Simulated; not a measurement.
# C2H6GeO: results and run times by method

C2H6GeO (SMILES C=C[O][GeH3]) has 10 atoms, and is taken here as neutral and with spin multiplicity 3, which need not be its ground state. A run at the PBE0/def2-TZVPD level (222 basis functions) finished in 11 s, on 2 threads of an Intel Xeon at 2.7 GHz. Every run below took under a minute.

Neighbour distances include: Ge–O 1.81 Å, C–O 1.35 Å, C–C 1.34 Å, Ge–H 1.53 to 1.54 Å. Single point, computed with an electronic-structure code. Settings: def2-TZVPD (222 functions); unrestricted. PBE0 took 11 s on 2 threads of an Intel Xeon at 2.7 GHz. Result: energy −2231.49065 hartree.

Another geometry was used too. Neighbour distances include: Ge–O 1.76 Å, C–O 1.35 Å, C–C 1.32 Å, Ge–H 1.49 to 1.50 Å. Single point, run with an electronic-structure code. Settings: def2-SVP (104 functions); unrestricted; no search from other starts. r²SCAN-D4 took 2.2 s on 2 threads of an Intel Xeon at 2.7 GHz. Result: energy −2231.39203 hartree.

The PBE0/def2-TZVPD run was launched with `dft run input.yaml --threads 2 --pin off --max-ram 4350MiB --events-out events.jsonl --progress --plain --runs-dir runs`.

Times are wall-clock times, each measured once on a host shared with other jobs, which makes it rough. The times of the program are those of a development build of December 2026. Unless noted, its times include a search for a lower state from other starts. The results hold for the settings shown, and need not be converged.
